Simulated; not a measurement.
# The cost of calculations on BaBS

The system is a crystal of composition BaBS. A run at the r²SCAN level (3 atoms, 12×12×12 k mesh) needed 68 s, on 1 thread of an Intel Xeon Platinum 8259CL (Cascade Lake).

Cell: 3 atoms, space group I4mm, edges of 5.092 Å, angles of 127°, 127° and 78.2°, 27.18 Å³ per atom. Single points with forces and stress, run with an electronic-structure code. Settings: a 12×12×12 k mesh; no spin polarisation. Each one ran with 1 thread of an Intel Xeon Platinum 8259CL (Cascade Lake).
- PBE (plane waves to 420 eV with PAW; also bands on a path, DOS, Bader charges and populations): 2.5 min; no gap, pressure 0.0 GPa, largest force 0.005 eV/Å
- r²SCAN (plane waves to 500 eV with PAW): 68 s; no gap, pressure −0.2 GPa, largest force 0.186 eV/Å

No cost ratio is given, since the runs differ in settings.

The r²SCAN run was launched with `dft run input.yaml --threads 1 --pin off --max-ram 2560MiB --backend cpu --events-out ev --progress --plain --runs-dir out`.

Each time is the wall time of a single run on a host shared with other jobs, which makes it rough. The times of the program are those of a development build of December 2026. The results hold for the settings shown, and need not be converged.
